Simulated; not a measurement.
# Timings for C3S6: PBE, B3LYP and more

C3S6 (SMILES S=C=S.S=C=S.S=C=S) has 9 atoms, and is taken here as neutral and with spin multiplicity 1. A geometry optimisation at the B3LYP-D4/def2-TZVP level (315 basis functions) finished in 3.6 min, on 4 threads of an AMD EPYC (Zen 3). Every run below took under five minutes.

Neighbour distances at the start: C–S 1.57 Å. No bond of normal length joins CS2, CS2 and CS2, which come within 3.74 Å. Geometry optimisations, computed with an electronic-structure code.

| Method | Basis | Energy (hartree) | Wall time | Hardware |
| --- | --- | --- | --- | --- |
| PBE-D4 | def2-SVP (150 functions) | −2501.52650 | 11 s | 4 threads, Arm Neoverse V2 |
| r²SCAN-D4 | def2-TZVP (315 functions) | −2503.39196 | 2.9 min | 4 threads, AMD EPYC (Zen 3) |
| HF | 6-31G* (159 functions) | −2498.65243 | 30 s | 4 threads, Arm Neoverse V2 |
| B3LYP-D4 | def2-TZVP (315 functions) | −2503.72455 | 3.6 min | 4 threads, AMD EPYC (Zen 3) |
| PBE0-D4 | def2-TZVP (315 functions) | −2502.63511 | 2.3 min | 4 threads, Arm Neoverse N1 |

No ratio to PBE-D4/def2-SVP is drawn for r²SCAN-D4/def2-TZVP, B3LYP-D4/def2-TZVP or PBE0-D4/def2-TZVP, since the runs differ in hardware and settings.

The B3LYP-D4/def2-TZVP run was launched with `dft run input.yaml --threads 4 --pin off --max-ram 10240MiB --backend cpu --events-out ev --progress --plain --runs-dir out`.

Each time is the wall time of a single run on a host shared with other jobs, which makes it rough. The times of the program are those of a development build of December 2026. Unless noted, its times include a search for a lower state from other starts. The results hold for the settings shown, and need not be converged.
